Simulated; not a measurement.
Si2O5: results and run times by method

Si2O5 has 7 atoms, and is taken here with a charge of −1 and with spin multiplicity 2. A run at the CCSD(T)/def2-SVPD level (163 basis functions) took 2.4 min, on 4 threads of an Arm Neoverse V2, building on an earlier run. Every run below took under five minutes.

Neighbour distances: Si–Si 2.52 Å, Si–O 1.56 to 1.75 Å, O–O 1.49 Å. Single points, computed with an electronic-structure code. Settings: unrestricted; no search from other starts; started from an earlier run. Hardware for each run: 4 threads of an Arm Neoverse V2.

Method     Basis                       Energy (hartree)  Correlation energy (hartree)  Wall time  Notes
PBE-D4     def2-TZVPD (286 functions)  −954.81351        –                             5.5 s      also forces
r²SCAN-D4  def2-TZVPD (286 functions)  −955.24344        –                             11 s
B3LYP-D4   def2-TZVPD (286 functions)  −955.50281        –                             10 s
HSE06-D4   def2-TZVPD (286 functions)  −954.79119        –                             10 s
PBE0-D4    def2-TZVPD (286 functions)  −954.81939        –                             11 s
MP2        def2-TZVPD (286 functions)  −953.88519        −1.41891                      9.0 s      15 frozen orbitals
CCSD(T)    def2-SVPD (163 functions)   −953.01152        −1.21978                      2.4 min    15 frozen orbitals

No ratio to PBE-D4/def2-TZVPD is drawn for the higher levels, since the runs differ in settings.

The CCSD(T)/def2-SVPD run was launched with:
    dft run in.yaml --threads 4 --pin off --events-out ev --progress --plain --max-ram 4787MiB

Times are wall-clock times, each measured once on a shared host, where other jobs can slow it. The program was a development build of December 2026, and later builds may differ in speed. The results hold for the settings shown, and need not be converged.
